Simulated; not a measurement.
What B3LYP5 and PBE0 cost for WCl3F3

WCl3F3 has 7 atoms, and is taken here with a charge of +1 and with spin multiplicity 2. A run at the PBE0/def2-SVPD level (185 basis functions) took 42 s, on 2 threads of an Arm Neoverse V2.

Neighbour distances: W–Cl 2.27 to 2.28 Å, W–F 1.84 to 1.85 Å. Single point with forces, run with an electronic-structure code. Settings: def2-mTZVPP (189 functions); unrestricted; core potential. B3LYP5 took 33 s on 4 threads of an Arm Neoverse V2. Result: energy −1746.90823 hartree.

Another geometry was used too. Neighbour distances: W–Cl 2.28 to 2.29 Å, W–F 1.85 to 1.86 Å. Single point, computed with an electronic-structure code. Settings: def2-SVPD (185 functions); unrestricted; core potential. PBE0 took 42 s on 2 threads of an Arm Neoverse V2. Result: energy −1745.65660 hartree.

The PBE0/def2-SVPD run was launched with:
    dft run input.yaml --threads 2 --pin off --max-ram 6090MiB --events-out events.jsonl --progress --plain --runs-dir runs

Each time is the wall time of a single run on a host shared with other jobs, which makes it rough. The program was a development build of December 2026, and later builds may differ in speed. Unless noted, its times include a search for a lower state from other starts. Results belong to these settings; their convergence is not shown here.
